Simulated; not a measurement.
# The cost of calculations on C2H6Cl2S2Si

C2H6Cl2S2Si (SMILES CS[Si](Cl)(Cl)SC) has 13 atoms, and is taken here as neutral and with spin multiplicity 1. A run at the CCSD(T)/def2-TZVPP level (356 basis functions) took 19 s, on one NVIDIA H100 GPU and 2 threads of an AMD EPYC 7R13 (Zen 3).

Neighbour distances: Si–Cl 2.04 to 2.06 Å, Si–S 2.10 Å, C–S 1.82 Å, C–H 1.09 Å. Single points, run with an electronic-structure code. Each run used one NVIDIA H100 GPU and 2 threads of an AMD EPYC 7R13 (Zen 3).

| Method | Basis | Energy (hartree) | Correlation energy (hartree) | HOMO–LUMO gap (eV) | Dipole (D) | Wall time | Notes |
| --- | --- | --- | --- | --- | --- | --- | --- |
| LDA | def2-TZVPP (356 functions) | −2078.75295 | – | 4.79 | – | 11 s |  |
| BLYP-D4 | def2-TZVPP (356 functions) | −2086.33665 | – | 4.88 | – | 11 s |  |
| B97M-V | def2-TZVPP (356 functions) | −2085.86233 | – | 5.59 | – | 13 s |  |
| r²SCAN-D4 | def2-TZVPP (356 functions) | −2086.18876 | – | 5.47 | 2.21 | 12 s | also forces |
| HSE06-D4 | def2-TZVPP (356 functions) | −2085.54705 | – | 6.30 | – | 13 s |  |
| PBE0-D4 | def2-TZVPP (356 functions) | −2085.58929 | – | 7.08 | – | 9.0 s |  |
| r²SCANh-D4 | def2-TZVPP (356 functions) | −2086.17863 | – | 6.25 | – | 7.5 s |  |
| B2PLYP | def2-TZVPP (356 functions) | −2085.65744 | – | – | – | 11 s | 27 frozen orbitals |
| MP2 | def2-QZVPP (644 functions) | −2083.84828 | −1.30360 | – | – | 16 s | 27 frozen orbitals |
| RPA@PBE | def2-TZVPP (356 functions) | −2084.39308 | −1.99590 | – | – | 13 s | 27 frozen orbitals |
| CCSD(T) | def2-TZVPP (356 functions) | −2083.82431 | −1.33983 | – | – | 19 s | 27 frozen orbitals |

No ratio to LDA/def2-TZVPP is drawn for the higher levels, because of different settings or a GPU on a shared host.

The CCSD(T)/def2-TZVPP run was launched with `dft run in.yaml --threads 2 --pin off --events-out ev --progress --plain --max-ram 32768MiB --backend cuda --devices 0, --max-vram 18GiB`.

Times are wall-clock times, each measured once on a host shared with other jobs, which makes it rough. Other jobs may have used the GPU too. The times of the program are those of a development build of December 2026. Unless noted, its times include a search for a lower state from other starts. Results belong to these settings; their convergence is not shown here.
